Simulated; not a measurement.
# Timings for CH3Al2F: r²SCAN, CCSD(T) and more

CH3Al2F has 7 atoms, and is taken here as neutral and with spin multiplicity 1. A run at the CCSD(T)/def2-TZVP level (154 basis functions) needed 36 s, on 1 thread of an Arm Neoverse V1. Every run below took under a minute.

Neighbour distances: Al–Al 2.91 Å, Al–F 1.67 Å, Al–C 2.00 Å, C–H 1.10 Å. Single points, computed with an electronic-structure code. Hardware for each run: 1 thread of an Arm Neoverse V1.

| Method | Basis | Energy (hartree) | Correlation energy (hartree) | HOMO–LUMO gap (eV) | Dipole (D) | Wall time | Notes |
| --- | --- | --- | --- | --- | --- | --- | --- |
| PBE0 | def2-TZVPD (190 functions) | −624.34639 | – | 3.12 | 2.20 | 9.3 s | also forces |
| CCSD(T) | def2-TZVP (154 functions) | −623.59937 | −0.60684 | – | – | 36 s | 12 frozen orbitals |

No cost ratio is given, since the runs differ in settings.

Another geometry was used too. Neighbour distances: Al–Al 2.63 Å, Al–F 1.68 Å, Al–C 2.03 Å, C–H 1.10 Å. Single point, computed with an electronic-structure code. Settings: def2-SVP (79 functions); no search from other starts. r²SCAN-D4 took 2.3 s on 1 thread of an Arm Neoverse V1. Result: energy −624.23579 hartree.

The CCSD(T)/def2-TZVP run was launched with `dft run input.yaml --threads 1 --pin off --max-ram 2610MiB --events-out events.jsonl --progress --plain --runs-dir runs`.

Times are wall-clock times, each measured once on a shared host, where other jobs can slow it. The program was a development build of December 2026, and later builds may differ in speed. Unless noted, its times include a search for a lower state from other starts. Results belong to these settings; their convergence is not shown here.
